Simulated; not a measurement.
# The cost of calculations on CH3MgTe

CH3MgTe (SMILES [CH2+][Mg][TeH]) has 6 atoms, and is taken here with a charge of +1 and with spin multiplicity 1. A run at the CCSD(T)/def2-TZVPP level (155 basis functions) needed 70 s, on 2 threads of an Arm Neoverse V1. Every run below took under five minutes.

Neighbour distances: Mg–Te 2.61 Å, Mg–C 2.14 Å, Te–H 1.66 Å, C–H 1.10 Å. Single points, computed with an electronic-structure code. Settings: def2-TZVPP (155 functions); core potential. Hardware for each run: 2 threads of an Arm Neoverse V1.
- PBE-D4: 3.9 s; energy −507.51388 hartree
- r²SCAN-D4: 8.0 s; energy −507.74795 hartree
- B3LYP-D4: 4.7 s; energy −507.81472 hartree
- PBE0-D4: 2.4 s; energy −507.54448 hartree, HOMO–LUMO gap 1.04 eV
- ωB97M-V: 9.5 s; energy −507.61520 hartree
- CCSD(T) (6 frozen orbitals): 70 s; energy −506.75575 hartree, correlation energy −0.80974 hartree

On like hardware and at like settings, r²SCAN-D4 took about 2.0 times as long as PBE-D4, ωB97M-V about 2.4 times and CCSD(T) about 18 times.

The CCSD(T) run was launched with `dft run in.yaml --threads 2 --pin off --events-out ev --progress --plain --max-ram 4352MiB`.

Times are wall-clock times, each measured once on a host shared with other jobs, which makes it rough. The times of the program are those of a development build of December 2026. Unless noted, its times include a search for a lower state from other starts. The results hold for the settings shown, and need not be converged.
